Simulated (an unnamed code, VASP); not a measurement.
Timings for C8S8O8: r²SCAN

The system is a disordered cell of composition C8S8O8. A relaxation of the atoms at the r²SCAN-D3(BJ) level (24 atoms, 1×1×1 k mesh) took 3.9 min in the unnamed code, on 2 threads of an Intel Xeon Platinum 8259CL (Cascade Lake).

Starting cell: 24 atoms, edges of 9.006 Å, angles of 90°, 30.43 Å³ per atom. Relaxation of the atoms, computed with the unnamed code. Settings: plane waves to 500 eV with PAW; a 1×1×1 k mesh; no spin polarisation. r²SCAN-D3(BJ) took 3.9 min on 2 threads of an Intel Xeon Platinum 8259CL (Cascade Lake). Result: gap 5.40 eV.

Another structure of this composition: 24 atoms, edges of 9.521 Å, angles of 90°, 35.97 Å³ per atom. Single point with forces, stress and fields on a grid, computed with VASP 6.6.1. Settings: plane waves to 1000 eV with PAW (C_h, O_h, S); a 1×1×1 k mesh; no spin polarisation; PBE. Result: pressure −0.2 GPa, largest force 0.318 eV/Å.

The r²SCAN-D3(BJ) run was launched with:
    dft run input.yaml --threads 2 --pin off --max-ram 5120MiB --backend cpu --events-out ev --progress --plain --runs-dir out

Times are wall-clock times, each measured once on a shared host, where other jobs can slow it. The unnamed code was a development build of December 2026, and later builds may differ in speed. Gaps lie between the cell's highest filled and lowest empty level on the k mesh. The results hold for the settings shown, and need not be converged.
